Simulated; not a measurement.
# What PBEsol and HSE06 cost for Na2Ga46N48

The system is a supercell of composition Na2Ga46N48. A run at the HSE06 level (96 atoms, 1×1×1 shifted k mesh) finished in 2.1 min, on one NVIDIA H100 GPU and 4 threads of an AMD EPYC 7R13 (Zen 3). Every run below took under five minutes.

Cell: 96 atoms, edges of 9.548, 11.025 and 10.371 Å, angles of 90°, 11.37 Å³ per atom. Single point with forces, populations and analysis of states, run with an electronic-structure code. Settings: plane waves to 420 eV with PAW; a 1×1×1 shifted k mesh; no spin polarisation; symmetry off. HSE06 took 2.1 min on one NVIDIA H100 GPU and 4 threads of an AMD EPYC 7R13 (Zen 3). Result: gap 0.28 eV, largest force 0.214 eV/Å.

At one k point in this cell, the results of HSE06 may be off.

Starting cell: 96 atoms, edges of 9.548, 11.025 and 10.371 Å, angles of 90°, 11.37 Å³ per atom. Its atoms' positions may differ from those above. Relaxation of the atoms, computed with an electronic-structure code. Further output: populations. Settings: plane waves to 420 eV with PAW; a 1×1×1 shifted k mesh; no spin polarisation; symmetry off. PBEsol took 12 s on one NVIDIA H100 GPU and 4 threads of an AMD EPYC 7R13 (Zen 3). Result: gap 0.02 eV.

The HSE06 run was launched with `dft run in.yaml --threads 4 --pin off --max-ram 42750MiB --runs-dir r --events-out ev --progress --plain --backend cuda --devices 0, --max-vram 37GiB`.

Times are wall-clock times, each measured once on a shared host, where other jobs can slow it. Other jobs may have used the GPU too. The program was a development build of December 2026, and later builds may differ in speed. Gaps lie between the cell's highest filled and lowest empty level on the k mesh. Results belong to these settings; their convergence is not shown here.
